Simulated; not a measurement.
# How long does HSE06 take for Ti35VO72?

The system is a supercell of composition Ti35VO72 with a charge of +1 per cell. A run at the HSE06 level (108 atoms, 1×1×1 shifted k mesh) took 45 s, on one NVIDIA GB200 GPU and 8 threads of an Arm Neoverse V2. Every run below took under a minute.

Cell: 108 atoms, edges of 11.311, 11.311 and 9.548 Å, angles of 90°, 11.31 Å³ per atom. Single point with forces, populations and analysis of states, computed with an electronic-structure code. Settings: plane waves to 420 eV with PAW; a 1×1×1 shifted k mesh; no spin polarisation; symmetry off. HSE06 took 45 s on one NVIDIA GB200 GPU and 8 threads of an Arm Neoverse V2. Result: gap 3.48 eV, largest force 0.565 eV/Å.

The forces show that the atoms are well away from equilibrium.

Starting cell: 108 atoms, edges of 11.311, 11.311 and 9.548 Å, angles of 90°, 11.31 Å³ per atom. Its atoms' positions may differ from those above. Relaxation of the atoms, computed with an electronic-structure code. Further output: populations. Settings: plane waves to 420 eV with PAW; a 1×1×1 shifted k mesh; no spin polarisation; symmetry off. PBEsol took 16 s on one NVIDIA GB200 GPU and 8 threads of an Arm Neoverse V2. Result: gap 2.14 eV.

The HSE06 run was launched with `dft run in.yaml --threads 8 --pin off --max-ram 118750MiB --runs-dir r --events-out ev --progress --plain --backend cuda --devices 0, --max-vram 170GiB`.

Each time is the wall time of a single run on a shared host, where other jobs can slow it. Other jobs may have used the GPU too. The times of the program are those of a development build of December 2026. Gaps lie between the cell's highest filled and lowest empty level on the k mesh. The results hold for the settings shown, and need not be converged.
